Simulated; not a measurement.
Timings for Sr15Ti16O48: PBE, HSE06 and more

The system is a supercell of composition Sr15Ti16O48 with a charge of −2 per cell. A run at the HSE06 level (79 atoms, 1×1×1 k mesh) took 21 s, on one NVIDIA H100 GPU and 4 threads of an AMD EPYC 7R13 (Zen 3). Every run below took under a minute.

Cell: 79 atoms, edges of 11.134 Å, angles of 60°, 12.35 Å³ per atom. Single points with forces, computed with an electronic-structure code. Settings: no spin polarisation. Each one ran with one NVIDIA H100 GPU and 4 threads of an AMD EPYC 7R13 (Zen 3).

Method  Basis                         k mesh         Gap (eV)  Largest force (eV/Å)  Wall time
PBE     PAW (an earlier set), 420 eV  1×1×1 shifted  2.73      0.192                 5.9 s
r²SCAN  PAW (an earlier set), 500 eV  1×1×1          3.01      0.107                 9.0 s
HSE06   PAW (an earlier set), 420 eV  1×1×1          4.15      0.277                 21 s

No ratio to PBE is drawn for r²SCAN or HSE06, since the runs differ in settings.

Each time is the wall time of a single run on a host shared with other jobs, which makes it rough. Other jobs may have used the GPU too. The program was a development build of December 2026, and later builds may differ in speed. Gaps lie between the cell's highest filled and lowest empty level on the k mesh. The results hold for the settings shown, and need not be converged.
